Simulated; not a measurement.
# Si2NHF: results and run times by method

Si2NHF (SMILES [NH][Si](F)=[Si]) has 5 atoms, and is taken here as neutral and with spin multiplicity 2. A run at the r²SCAN-D4/def2-SVP level (69 basis functions) finished in 9.0 s, on 1 thread of an AMD EPYC (Zen 3). Every run below took under ten seconds.

Neighbour distances: Si–Si 2.25 Å, Si–F 1.69 Å, Si–N 1.62 Å, N–H 1.01 Å. Single points, computed with an electronic-structure code. Settings: unrestricted. Each one ran with 1 thread of an AMD EPYC (Zen 3).

| Method | Basis | Energy (hartree) | Wall time | Notes |
| --- | --- | --- | --- | --- |
| r²SCAN-D4 | def2-SVP (69 functions) | −733.68667 | 9.0 s | no search from other starts |
| HF | STO-3G (29 functions) | −723.41365 | 6.3 s |  |

No cost ratio is given, since the runs differ in settings. ⟨S²⟩ of the unrestricted determinant reaches 1.24, against 0.75 for a pure spin state.

The r²SCAN-D4/def2-SVP run was launched with `dft run input.yaml --threads 1 --pin off --max-ram 2610MiB --events-out events.jsonl --progress --plain --runs-dir runs`.

Each time is the wall time of a single run on a host shared with other jobs, which makes it rough. The program was a development build of December 2026, and later builds may differ in speed. Unless noted, its times include a search for a lower state from other starts. Results belong to these settings; their convergence is not shown here.
